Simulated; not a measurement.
# Timings for CH6Al2: PBE, CCSD(T) and more

CH6Al2 (SMILES [CH3][AlH][AlH2]) has 9 atoms, and is taken here as neutral and with spin multiplicity 1. A run at the CCSD(T)/def2-TZVPP level (199 basis functions) finished in 33 s, on 2 threads of an Arm Neoverse V2.

Neighbour distances: Al–Al 2.59 Å, Al–C 1.96 Å, Al–H 1.60 Å, C–H 1.09 to 1.10 Å. Single points, run with an electronic-structure code. Settings: def2-TZVPP (199 functions). Hardware for each run: 2 threads of an Arm Neoverse V2.

| Method | Energy (hartree) | Correlation energy (hartree) | HOMO–LUMO gap (eV) | Wall time | Notes |
| --- | --- | --- | --- | --- | --- |
| PBE-D4 | −526.22890 | – | – | 2.2 s |  |
| r²SCAN-D4 | −526.48238 | – | – | 4.3 s |  |
| B3LYP-D4 | −526.63227 | – | – | 2.5 s |  |
| PBE0-D4 | −526.28719 | – | 4.69 | 2.8 s |  |
| ωB97M-V | −526.49123 | – | – | 9.5 s |  |
| CCSD(T) | −525.59938 | −0.40123 | – | 33 s | 11 frozen orbitals |

At the same numerical settings on the same kind of machine, r²SCAN-D4 took about 1.9 times as long as PBE-D4, ωB97M-V about 4.3 times and CCSD(T) about 15 times.

The CCSD(T) run was launched with `dft run in.yaml --threads 2 --pin off --events-out ev --progress --plain --max-ram 4352MiB`.

Times are wall-clock times, each measured once on a shared host, where other jobs can slow it. The program was a development build of December 2026, and later builds may differ in speed. Unless noted, its times include a search for a lower state from other starts. Results belong to these settings; their convergence is not shown here.
